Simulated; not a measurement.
# LiSiH3Se: results and run times by method

LiSiH3Se (SMILES [SiH2+][Li-][SeH]) has 6 atoms, and is taken here as neutral and with spin multiplicity 1. A run at the r²SCAN-D4/def2-SVP level (74 basis functions) took 1.2 s, on 2 threads of an Arm Neoverse V2. Every run below took under ten seconds.

Neighbour distances: Li–Se 2.37 Å, Li–Si 2.58 Å, Se–H 1.39 Å, Si–H 1.48 Å. Single points, computed with an electronic-structure code. Each one ran with 2 threads of an Arm Neoverse V2.
- r²SCAN-D4 (def2-SVP, 74 functions; no search from other starts): 1.2 s; energy −2699.90345 hartree
- HF (STO-3G, 35 functions): 0.12 s; energy −2668.22948 hartree

No ratio is drawn from the two times, since the runs differ in settings.

The r²SCAN-D4/def2-SVP run was launched with `dft run input.yaml --threads 2 --pin off --max-ram 4350MiB --events-out events.jsonl --progress --plain --runs-dir runs`.

Each time is the wall time of a single run on a host shared with other jobs, which makes it rough. The times of the program are those of a development build of December 2026. Unless noted, its times include a search for a lower state from other starts. Results belong to these settings; their convergence is not shown here.
